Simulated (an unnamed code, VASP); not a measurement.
What r²SCAN cost for MnSi23

The system is a supercell of composition MnSi23. A relaxation of the atoms at the r²SCAN level (24 atoms, 8×4×1 k mesh) finished in 4.7 min in the unnamed code, on 8 threads of an Intel Xeon Platinum 8175M (Skylake).

Starting cell: 24 atoms, edges of 3.847, 7.693 and 16.320 Å, angles of 90°, 20.12 Å³ per atom. Relaxation of the atoms, run with the unnamed code. Further output: populations. Settings: plane waves to 500 eV with PAW; an 8×4×1 k mesh; spin-polarised. r²SCAN took 4.7 min on 8 threads of an Intel Xeon Platinum 8175M (Skylake). Result: no gap, net moment 3.00 μB.

Another structure of this composition, at the start: 24 atoms, edges of 3.867, 7.734 and 16.407 Å, angles of 90°, 20.45 Å³ per atom. Relaxation of the atoms, computed with VASP 6.6.1. Settings: plane waves to 520 eV with PAW (Mn_pv, Si); an 8×4×1 k mesh; no spin polarisation; PBE. Result: no gap.

A busy host probably lengthened the run of PBE.

The r²SCAN run was launched with:
    dft run input.yaml --threads 8 --pin off --max-ram 24576MiB --backend cpu --events-out ev --progress --plain --runs-dir out

Times are wall-clock times, each measured once on a shared host, where other jobs can slow it. The times of the unnamed code are those of a development build of December 2026. With spin, its times can include a search for a lower state. Some runs may not have reached the lowest state. The results hold for the settings shown, and need not be converged.
